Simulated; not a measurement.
# The cost of calculations on B2H7

B2H7 has 9 atoms, and is taken here as neutral and with spin multiplicity 2. A run at the PBE0-D4/def2-TZVPD level (137 basis functions) needed 2.5 s, on 4 threads of an Arm Neoverse V1, building on an earlier run. Every run below took under ten seconds.

Neighbour distances: B–H 1.21 to 1.31 Å. Single points, run with an electronic-structure code. Settings: def2-TZVPD (137 functions); unrestricted; no search from other starts; started from an earlier run. Hardware for each run: 4 threads of an Arm Neoverse V1.

| Method | Energy (hartree) | Wall time |
| --- | --- | --- |
| PBE-D4 | −53.64990 | 2.9 s |
| r²SCAN-D4 | −53.70601 | 5.5 s |
| PBE0-D4 | −53.65779 | 2.5 s |

No ratio to PBE-D4 is drawn for r²SCAN-D4 or PBE0-D4, because of a start from an earlier run.

The PBE0-D4 run was launched with `dft run in.yaml --threads 4 --pin off --events-out ev --progress --plain --max-ram 3916MiB`.

Each time is the wall time of a single run on a host shared with other jobs, which makes it rough. The times of the program are those of a development build of December 2026. Results belong to these settings; their convergence is not shown here.
